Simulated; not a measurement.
# How long does r²SCAN take for Sr2Cu6P5?

The system is a crystal of composition Sr2Cu6P5. A relaxation of cell and atoms at the r²SCAN level (13 atoms, 6×6×6 k mesh) needed 2.2 min, on 4 threads of an Intel Xeon Platinum 8375C (Ice Lake). Every run below took under five minutes.

Starting cell: 13 atoms, space group I4/mmm, edges of 12.663 Å, angles of 161.3°, 161.3° and 26.6°, 16.06 Å³ per atom. Relaxation of cell and atoms, run with an electronic-structure code. Settings: plane waves to 500 eV with PAW (an earlier set); a 6×6×6 k mesh; no spin polarisation. r²SCAN took 2.2 min on 4 threads of an Intel Xeon Platinum 8375C (Ice Lake). Result: relaxed volume 15.81 Å³/atom, no gap.

Another cell: 13 atoms, space group I4/mmm, edges of 4.158, 4.158 and 12.793 Å, angles of 80.6°, 80.6° and 90°, 16.56 Å³ per atom. Single point with forces, stress, bands on a path, DOS, populations and fields on a grid, computed with an electronic-structure code. Settings: plane waves to 420 eV with PAW; an 8×8×8 k mesh; no spin polarisation; started from an earlier run. PBE took 2.8 min on 1 thread of an Arm Neoverse V2. Result: no gap, pressure −2.3 GPa, largest force 0.167 eV/Å.

The r²SCAN run was launched with `dft run input.yaml --threads 4 --pin off --max-ram 10240MiB --backend cpu --events-out ev --progress --plain --runs-dir out`.

Each time is the wall time of a single run on a shared host, where other jobs can slow it. The program was a development build of December 2026, and later builds may differ in speed. Results belong to these settings; their convergence is not shown here.
